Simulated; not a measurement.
# GaAlNH4Cl at 4 levels of theory: results, times and hardware

GaAlNH4Cl has 8 atoms, and is taken here as neutral and with spin multiplicity 1. A run at the CCSD(T)/def2-SVP level (102 basis functions) needed 3.9 s, on 2 threads of an Intel Xeon 6975P-C (Granite Rapids). Every run below took under ten seconds.

Neighbour distances include: Ga–Al 2.63 Å, Ga–N 2.31 Å, Al–Cl 2.12 Å, Al–N 1.89 Å. Single points, computed with an electronic-structure code. Each run used 2 threads of an Intel Xeon 6975P-C (Granite Rapids).
- PBE0 (def2-TZVPD, 216 functions; also forces): 4.8 s; energy −2684.22188 hartree, HOMO–LUMO gap 5.65 eV, dipole 3.69 D
- MP2 (def2-TZVPP, 219 functions; 20 frozen orbitals): 3.3 s; energy −2682.31721 hartree, correlation energy −0.71003 hartree
- CCSD(T) (def2-SVP, 102 functions; 20 frozen orbitals): 3.9 s; energy −2681.67871 hartree, correlation energy −0.63100 hartree

No ratio to PBE0/def2-TZVPD is drawn for MP2/def2-TZVPP or CCSD(T)/def2-SVP, since the runs differ in settings.

Another geometry was used too. Neighbour distances include: Ga–Al 2.81 Å, Ga–N 2.17 Å, Al–Cl 2.03 Å, Al–N 1.95 Å. Single point, computed with an electronic-structure code. Settings: def2-SVP (102 functions); no search from other starts. r²SCAN-D4 took 0.98 s on 2 threads of an Intel Xeon 6975P-C (Granite Rapids). Result: energy −2684.14702 hartree, HOMO–LUMO gap 4.20 eV.

The CCSD(T)/def2-SVP run was launched with `dft run input.yaml --threads 2 --pin off --max-ram 4350MiB --events-out events.jsonl --progress --plain --runs-dir runs`.

Each time is the wall time of a single run on a host shared with other jobs, which makes it rough. The times of the program are those of a development build of December 2026. Unless noted, its times include a search for a lower state from other starts. Results belong to these settings; their convergence is not shown here.
